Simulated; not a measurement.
# How long does r²SCAN take for C3H9BOSi?

C3H9BOSi (SMILES BC1CC([SiH3])O1) has 15 atoms, and is taken here as neutral and with spin multiplicity 1. A run at the r²SCAN-D4/def2-SVP level (133 basis functions) finished in 1.4 s, on 2 threads of an Intel Xeon 6975P-C (Granite Rapids). Every run below took under ten seconds.

Neighbour distances include: Si–C 1.90 Å, C–O 1.44 to 1.45 Å, C–C 1.53 to 1.54 Å, B–C 1.57 Å. Single points, run with an electronic-structure code. Each run used 2 threads of an Intel Xeon 6975P-C (Granite Rapids).
- r²SCAN-D4 (def2-SVP, 133 functions; no search from other starts): 1.4 s; energy −508.79666 hartree, HOMO–LUMO gap 3.20 eV
- HF (STO-3G, 43 functions): 0.18 s; energy −501.24931 hartree

No cost ratio is given, since the runs differ in settings.

The r²SCAN-D4/def2-SVP run was launched with `dft run input.yaml --threads 2 --pin off --max-ram 5220MiB --events-out events.jsonl --progress --plain --runs-dir runs`.

Times are wall-clock times, each measured once on a host shared with other jobs, which makes it rough. The program was a development build of December 2026, and later builds may differ in speed. Unless noted, its times include a search for a lower state from other starts. Results belong to these settings; their convergence is not shown here.
